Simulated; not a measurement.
# Timings for In9Ga7N16: PBEsol and HSE06

The system is a periodic cell of composition In9Ga7N16. A run at the HSE06 level (96 atoms, 1×1×1 k mesh) finished in 58 s, on one NVIDIA GB300 GPU and 8 threads of an Arm Neoverse V2.

Cell: 96 atoms, space group P1, edges of 10.079, 11.739 and 10.992 Å, angles of 90°, 13.55 Å³ per atom. Single point with forces, populations and analysis of states, computed with an electronic-structure code. Settings: plane waves to 420 eV with PAW; a 1×1×1 k mesh; no spin polarisation. HSE06 took 58 s on one NVIDIA GB300 GPU and 8 threads of an Arm Neoverse V2. Result: gap 1.54 eV, largest force 0.203 eV/Å.

Starting cell: 96 atoms, space group P1, edges of 10.143, 11.712 and 10.963 Å, angles of 90°, 13.57 Å³ per atom. Relaxation of the atoms and part of the cell, run with an electronic-structure code. Further output: populations. Settings: plane waves to 420 eV with PAW; a 1×1×1 shifted k mesh; no spin polarisation. PBEsol took 11 s on one NVIDIA GB300 GPU and 8 threads of an Arm Neoverse V2. Result: relaxed volume 13.55 Å³/atom, gap 2.90 eV.

The HSE06 run was launched with `dft run in.yaml --threads 8 --pin off --max-ram 118750MiB --runs-dir r --events-out ev --progress --plain --backend cuda --devices 0,`.

Times are wall-clock times, each measured once on a host shared with other jobs, which makes it rough. Other jobs may have used the GPU too. The times of the program are those of a development build of December 2026. Gaps are read on the k mesh, which can miss the band edges. Results belong to these settings; their convergence is not shown here.
